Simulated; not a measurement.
# What HF and r²SCAN cost for CH3NO4Zr

CH3NO4Zr has 10 atoms, and is taken here as neutral and with spin multiplicity 1. A run at the r²SCAN-D4/def2-SVP level (130 basis functions) took 1.6 s, on 2 threads of an Intel Xeon 6975P-C (Granite Rapids). Every run below took under ten seconds.

Neighbour distances include: Zr–O 1.87 to 2.04 Å, Zr–N 2.18 Å, Zr–C 2.41 Å, N–O 1.51 Å. Single points, computed with an electronic-structure code. Each run used 2 threads of an Intel Xeon 6975P-C (Granite Rapids).

| Method | Basis | Energy (hartree) | HOMO–LUMO gap (eV) | Wall time | Notes |
| --- | --- | --- | --- | --- | --- |
| r²SCAN-D4 | def2-SVP (130 functions) | −442.18121 | 4.40 | 1.6 s | no search from other starts; core potential |
| HF | STO-3G (60 functions) | −3891.63353 | – | 0.44 s |  |

No ratio is drawn from the two times, since the runs differ in settings.

The r²SCAN-D4/def2-SVP run was launched with `dft run input.yaml --threads 2 --pin off --max-ram 6090MiB --events-out events.jsonl --progress --plain --runs-dir runs`.

Each time is the wall time of a single run on a host shared with other jobs, which makes it rough. The program was a development build of December 2026, and later builds may differ in speed. Unless noted, its times include a search for a lower state from other starts. The results hold for the settings shown, and need not be converged.
